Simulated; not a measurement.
# What PBE and CCSD(T) cost for C2H5NSi

C2H5NSi has 9 atoms, and is taken here as neutral and with spin multiplicity 1. A run at the CCSD(T)/def2-TZVPP level (205 basis functions) took 75 s, on 2 threads of an Intel Xeon Platinum 8259CL (Cascade Lake).

Neighbour distances: Si–N 1.67 Å, Si–C 1.91 Å, C–N 1.25 Å, C–H 1.09 to 1.10 Å. Single points, computed with an electronic-structure code. Settings: def2-TZVPP (205 functions). Each one ran with 2 threads of an Intel Xeon Platinum 8259CL (Cascade Lake).
- PBE-D4: 3.5 s; energy −423.17574 hartree
- r²SCAN-D4: 5.5 s; energy −423.38165 hartree
- B3LYP-D4: 4.4 s; energy −423.52776 hartree
- PBE0-D4: 4.1 s; energy −423.20724 hartree, HOMO–LUMO gap 4.97 eV
- ωB97M-V: 12 s; energy −423.40784 hartree
- CCSD(T) (8 frozen orbitals): 75 s; energy −422.75769 hartree, correlation energy −0.70867 hartree

With matching settings and hardware, r²SCAN-D4 took about 1.6 times as long as PBE-D4, ωB97M-V about 3.3 times and CCSD(T) about 22 times.

The CCSD(T) run was launched with `dft run in.yaml --threads 2 --pin off --events-out ev --progress --plain --max-ram 4352MiB`.

Times are wall-clock times, each measured once on a host shared with other jobs, which makes it rough. The program was a development build of December 2026, and later builds may differ in speed. Unless noted, its times include a search for a lower state from other starts. Results belong to these settings; their convergence is not shown here.
